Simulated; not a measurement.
# Ba3Ti3O9: results and run times by method

The system is a slab of composition Ba3Ti3O9. A run at the r²SCAN level (15 atoms, 7×7×1 k mesh) needed 72 s, on 2 threads of an Arm Neoverse V1. Every run below took under five minutes.

Cell: 15 atoms, edges of 3.970, 3.970 and 24.925 Å, angles of 90°. Single points with forces and stress, computed with an electronic-structure code. Settings: no spin polarisation. Each one ran with 2 threads of an Arm Neoverse V1.

| Method | Basis | k mesh | Gap (eV) | Largest force (eV/Å) | Wall time | Notes |
| --- | --- | --- | --- | --- | --- | --- |
| PBEsol | PAW, 420 eV | 7×7×3 | 1.00 | 2.346 | 64 s |  |
| r²SCAN | PAW, 500 eV | 7×7×1 | 1.37 | 2.288 | 72 s | also fields on a grid |

No ratio is drawn from the two times, since the runs differ in settings. The forces show that the atoms are well away from equilibrium.

The r²SCAN run was launched with `dft run input.yaml --threads 2 --pin off --max-ram 5120MiB --backend cpu --events-out ev --progress --plain --runs-dir out`.

Times are wall-clock times, each measured once on a shared host, where other jobs can slow it. The program was a development build of December 2026, and later builds may differ in speed. Gaps lie between the cell's highest filled and lowest empty level on the k mesh. Results belong to these settings; their convergence is not shown here.
